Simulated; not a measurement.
Ca2CdO3 at 2 levels of theory: results, times and hardware

The system is a crystal of composition Ca2CdO3. A run at the r²SCAN level (6 atoms, 10×10×10 k mesh) finished in 23 s, on 2 threads of an Arm Neoverse V1. Every run below took under a minute.

Cell: 6 atoms, space group I4/mmm, edges of 7.499 Å, angles of 154°, 154° and 37.1°, 13.49 Å³ per atom. Single points with forces, stress and bands on a path, run with an electronic-structure code. Settings: a 10×10×10 k mesh; no spin polarisation. Each one ran with 2 threads of an Arm Neoverse V1.

Method  Basis        Gap (eV)  Pressure (GPa)  Largest force (eV/Å)  Wall time
PBE     PAW, 420 eV  1.68      3.4             0.108                 10 s
r²SCAN  PAW, 500 eV  2.19      0.0             0.001                 23 s

No ratio is drawn from the two times, since the runs differ in settings.

The r²SCAN run was launched with:
    dft run input.yaml --threads 2 --pin off --max-ram 3686MiB --backend cpu --events-out ev --progress --plain --runs-dir out

Times are wall-clock times, each measured once on a shared host, where other jobs can slow it. The times of the program are those of a development build of December 2026. Gaps are read on the k mesh, which can miss the band edges. Results belong to these settings; their convergence is not shown here.
